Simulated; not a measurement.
# C8H8CuN2O2: results and run times by method

C8H8CuN2O2 has 21 atoms, and is taken here as neutral and with spin multiplicity 2. A run at the RPA@PBE/def2-TZVP level (465 basis functions) finished in 20 s, on one NVIDIA H100 GPU and 2 threads of an AMD EPYC 7R13 (Zen 3), building on an earlier run.

Neighbour distances include: Cu–O 1.96 Å, Cu–N 1.97 Å, C–O 1.29 Å, C–N 1.31 Å. Single points, run with an electronic-structure code. Settings: unrestricted; no search from other starts. Each one ran with one NVIDIA H100 GPU and 2 threads of an AMD EPYC 7R13 (Zen 3).

| Method | Basis | Energy (hartree) | Correlation energy (hartree) | Dipole (D) | Wall time | Notes |
| --- | --- | --- | --- | --- | --- | --- |
| PBE-D4 | def2-TZVP (465 functions) | −2209.50658 | – | 4.46 | 15 s | density fitting; started from an earlier run; also forces |
| r²SCAN-D4 | def2-TZVP (465 functions) | −2210.08634 | – | – | 14 s | density fitting; started from an earlier run |
| HF | 6-31G (151 functions) | −2204.73202 | – | – | 7.5 s |  |
| B3LYP-D4 | 6-31G (151 functions) | −2209.81941 | – | – | 9.5 s |  |
| HSE06-D4 | def2-TZVP (465 functions) | −2209.46315 | – | – | 14 s | density fitting; started from an earlier run |
| PBE0-D4 | def2-TZVP (465 functions) | −2209.49590 | – | 2.58 | 11 s | density fitting; started from an earlier run; also forces |
| MP2 | def2-TZVP (465 functions) | −2207.82609 | −2.40740 | – | 17 s | 21 frozen orbitals; started from an earlier run |
| RPA@PBE | def2-TZVP (465 functions) | −2208.99030 | −3.88053 | – | 20 s | 21 frozen orbitals; started from an earlier run |

No ratio to PBE-D4/def2-TZVP is drawn for the higher levels, because of different settings or a start from an earlier run. ⟨S²⟩ of the unrestricted determinant reaches 2.11, against 0.75 for a pure spin state.

The RPA@PBE/def2-TZVP run was launched with `dft run in.yaml --threads 2 --pin off --events-out ev --progress --plain --max-ram 32768MiB --backend cuda --devices 0, --max-vram 18GiB`.

Times are wall-clock times, each measured once on a host shared with other jobs, which makes it rough. Other jobs may have used the GPU too. The times of the program are those of a development build of December 2026. The results hold for the settings shown, and need not be converged.
